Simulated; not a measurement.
# Timings for Ti3Ru: PBE and r²SCAN

The system is a crystal of composition Ti3Ru. A run at the r²SCAN level (4 atoms, 12×12×6 k mesh) finished in 23 s, on 1 thread of an AMD EPYC 7R43 (Zen 3). Every run below took under a minute.

Cell: 4 atoms, space group P4/mmm, edges of 3.076, 3.076 and 6.738 Å, angles of 90°, 15.93 Å³ per atom. Single points with forces and stress, computed with an electronic-structure code. Settings: a 12×12×6 k mesh; no spin polarisation. Each one ran with 1 thread of an AMD EPYC 7R43 (Zen 3).
- PBE (plane waves to 420 eV with PAW; also bands on a path, DOS, Bader charges, populations and fields on a grid): 54 s; no gap, pressure 0.0 GPa, largest force 0.000 eV/Å
- r²SCAN (plane waves to 500 eV with PAW): 23 s; no gap, pressure −1.8 GPa, largest force 0.179 eV/Å

No ratio is drawn from the two times, since the runs differ in settings.

The r²SCAN run was launched with `dft run input.yaml --threads 1 --pin off --max-ram 2560MiB --backend cpu --events-out ev --progress --plain --runs-dir out`.

Times are wall-clock times, each measured once on a host shared with other jobs, which makes it rough. The program was a development build of December 2026, and later builds may differ in speed. Results belong to these settings; their convergence is not shown here.
